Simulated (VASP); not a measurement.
# Timings for Pd3Cd: LDA, r²SCAN and more

The system is a crystal of composition Pd3Cd. A run at the r²SCAN level (4 atoms, 6×6×6 k mesh) took 2.6 min in VASP, with 1 MPI rank on an AMD EPYC (Zen 3). Every run below took under five minutes.

Cell: 4 atoms, space group Pm-3m, edges of 3.997 Å, angles of 90°, 15.96 Å³ per atom. Single points, computed with VASP 6.6.1. Settings: no spin polarisation.
- LDA (plane waves to 500 eV with PAW (Cd, Pd); 11×11×11 mesh): 40 s with 1 MPI rank on an AMD EPYC 7R13 (Zen 3); no gap, pressure −9.3 GPa
- PBEsol (plane waves to 500 eV with PAW (Cd, Pd); 6×6×6 mesh): 36 s with 1 MPI rank on an AMD EPYC 7R13 (Zen 3); no gap, pressure −4.4 GPa
- r²SCAN (plane waves to 550 eV with PAW (Cd, Pd); 6×6×6 mesh): 2.6 min with 1 MPI rank on an AMD EPYC (Zen 3); no gap, pressure 0.3 GPa

No ratio to LDA is drawn for r²SCAN, since the runs differ in hardware and settings. The time of r²SCAN includes a first step with PBE, which took 38 s.

Starting cell: 4 atoms, space group Pm-3m, edges of 4.022 Å, angles of 90°, 16.27 Å³ per atom. Relaxation of cell and atoms, run with VASP 6.6.1. Settings: plane waves to 600 eV with PAW (Cd, Pd); a 5×5×5 k mesh; no spin polarisation. r²SCAN took 1.7 min with 1 MPI rank on an Intel Xeon Platinum 8559C (Emerald Rapids). Result: relaxed volume 15.96 Å³/atom, no gap.

The time of r²SCAN includes a first step with PBE, which took 8.6 s.

Each step of the r²SCAN (single point) run was launched with `mpirun -np 1 vasp_std > vasp.out`.

Times are wall-clock times, each measured once on a host shared with other jobs, which makes it rough. Results belong to these settings; their convergence is not shown here.
